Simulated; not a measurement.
# The cost of calculations on CH6AlGaSi

CH6AlGaSi (SMILES [SiH3][Al]1[CH2][GaH]1) has 10 atoms, and is taken here as neutral and with spin multiplicity 1. A run at the CCSD(T)/def2-TZVPP level (247 basis functions) took 2.1 min, on 4 threads of an Arm Neoverse V2. Every run below took under five minutes.

Neighbour distances include: Ga–Al 2.39 Å, Ga–C 2.10 Å, Al–Si 2.45 Å, Al–C 1.91 Å. Single points, run with an electronic-structure code. Hardware for each run: 4 threads of an Arm Neoverse V2.

| Method | Basis | Energy (hartree) | Correlation energy (hartree) | HOMO–LUMO gap (eV) | Dipole (D) | Wall time | Notes |
| --- | --- | --- | --- | --- | --- | --- | --- |
| LDA | def2-TZVPP (247 functions) | −2492.81137 | – | 1.82 | – | 1.4 s |  |
| revPBE-D4 | def2-TZVPP (247 functions) | −2498.21388 | – | 1.92 | – | 2.4 s |  |
| B97M-V | def2-TZVPP (247 functions) | −2497.95693 | – | 2.13 | – | 11 s |  |
| r²SCAN-D4 | def2-TZVPP (247 functions) | −2498.36555 | – | 2.17 | 0.18 | 6.0 s | also forces |
| HSE06-D4 | def2-TZVPP (247 functions) | −2497.90307 | – | 2.71 | – | 4.1 s |  |
| PBE0-D4 | def2-TZVPP (247 functions) | −2497.91928 | – | 3.46 | – | 3.7 s |  |
| ωB97X-V | def2-TZVPP (247 functions) | −2498.17295 | – | 7.36 | – | 9.5 s |  |
| PBE-QIDH | def2-TZVPP (247 functions) | −2497.38908 | – | – | – | 7.0 s | 20 frozen orbitals |
| MP2 | def2-QZVPP (466 functions) | −2496.34480 | −0.87394 | – | – | 25 s | 20 frozen orbitals |
| RPA@PBE | def2-TZVPP (247 functions) | −2496.39931 | −1.05735 | – | – | 5.5 s | 20 frozen orbitals |
| CCSD(T) | def2-TZVPP (247 functions) | −2496.08687 | −0.67343 | – | – | 2.1 min | 20 frozen orbitals |

With matching settings and hardware, PBE-QIDH/def2-TZVPP took about 5.2 times as long as LDA/def2-TZVPP, RPA@PBE/def2-TZVPP about 4.1 times and CCSD(T)/def2-TZVPP about 92 times. No ratio to LDA/def2-TZVPP is drawn for r²SCAN-D4/def2-TZVPP or MP2/def2-QZVPP, since the runs differ in settings.

The CCSD(T)/def2-TZVPP run was launched with `dft run in.yaml --threads 4 --pin off --events-out ev --progress --plain --max-ram 10444MiB`.

Times are wall-clock times, each measured once on a shared host, where other jobs can slow it. The times of the program are those of a development build of December 2026. Unless noted, its times include a search for a lower state from other starts. Results belong to these settings; their convergence is not shown here.
